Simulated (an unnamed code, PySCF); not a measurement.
# Timings for C5H9AlS: r²SCAN, CCSD(T) and more

C5H9AlS (SMILES C#[C][Al]([CH2]C)[S]C) has 16 atoms, and is taken here as neutral and with spin multiplicity 1. A run at the CCSD(T)/def2-SVP level (151 basis functions) needed 29 s in the unnamed code, on 4 threads of an Arm Neoverse V1.

Neighbour distances include: Al–S 2.18 Å, C–S 1.84 Å, Al–C 1.92 to 1.95 Å, C–C 1.23 to 1.53 Å. Single points, computed with the unnamed code. Hardware for each run: 4 threads of an Arm Neoverse V1.

| Method | Basis | Energy (hartree) | Correlation energy (hartree) | Wall time | Notes |
| --- | --- | --- | --- | --- | --- |
| MP2 | def2-TZVPP (365 functions) | −835.19975 | −1.07737 | 10 s | 15 frozen orbitals |
| CCSD(T) | def2-SVP (151 functions) | −834.65977 | −0.97645 | 29 s | 15 frozen orbitals |

No ratio is drawn from the two times, since the runs differ in settings.

Another geometry was used too. Neighbour distances include: Al–S 2.21 Å, C–S 1.83 Å, Al–C 1.95 to 2.00 Å, C–C 1.21 to 1.54 Å. NMR calculation with field gradients, computed with PySCF 2.14.0 (with in-house routines). Settings: pcSseg-1 (178 functions); density fitting; PBE0. Result: mean C shielding 139.2 ppm, mean H shielding 29.96 ppm, HOMO–LUMO gap 5.59 eV.

Another geometry was used too. Neighbour distances include: Al–S 2.22 Å, C–S 1.83 Å, Al–C 1.95 to 2.00 Å, C–C 1.21 to 1.54 Å. Single point, run with the unnamed code. Settings: def2-SVP (151 functions); no search from other starts. r²SCAN-D4 took 2.1 s on 4 threads of an Arm Neoverse V1. Result: energy −836.03633 hartree.

The CCSD(T)/def2-SVP run was launched with `dft run input.yaml --threads 4 --pin off --max-ram 7830MiB --events-out events.jsonl --progress --plain --runs-dir runs`.

Each time is the wall time of a single run on a shared host, where other jobs can slow it. The unnamed code was a development build of December 2026, and later builds may differ in speed. Unless noted, its times include a search for a lower state from other starts. The results hold for the settings shown, and need not be converged.
